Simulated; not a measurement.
# BaC: results and run times by method

The system is a crystal of composition BaC. A relaxation of cell and atoms at the r²SCAN level (4 atoms, 12×12×14 k mesh) took 10 min, on 1 thread of an Arm Neoverse V2.

Starting cell: 4 atoms, space group Cmcm, edges of 8.558, 8.558 and 3.000 Å, angles of 90°, 90° and 153.6°, 24.42 Å³ per atom. Relaxation of cell and atoms, computed with an electronic-structure code. Settings: plane waves to 500 eV with PAW; a 12×12×14 k mesh; no spin polarisation. r²SCAN took 10 min on 1 thread of an Arm Neoverse V2. Result: relaxed volume 24.00 Å³/atom, no gap.

Starting cell: 4 atoms, space group Cmcm, edges of 8.260, 8.260 and 2.956 Å, angles of 90°, 90° and 153.1°, 22.84 Å³ per atom. Relaxation of cell and atoms, run with an electronic-structure code. Settings: plane waves to 420 eV with PAW; a 12×12×14 k mesh; no spin polarisation. PBEsol took 4.8 min on 1 thread of an Arm Neoverse V1. Result: relaxed volume 22.73 Å³/atom, no gap.

The r²SCAN run was launched with `dft run input.yaml --threads 1 --pin off --max-ram 2560MiB --backend cpu --events-out ev --progress --plain --runs-dir out`.

Times are wall-clock times, each measured once on a shared host, where other jobs can slow it. The program was a development build of December 2026, and later builds may differ in speed. The results hold for the settings shown, and need not be converged.
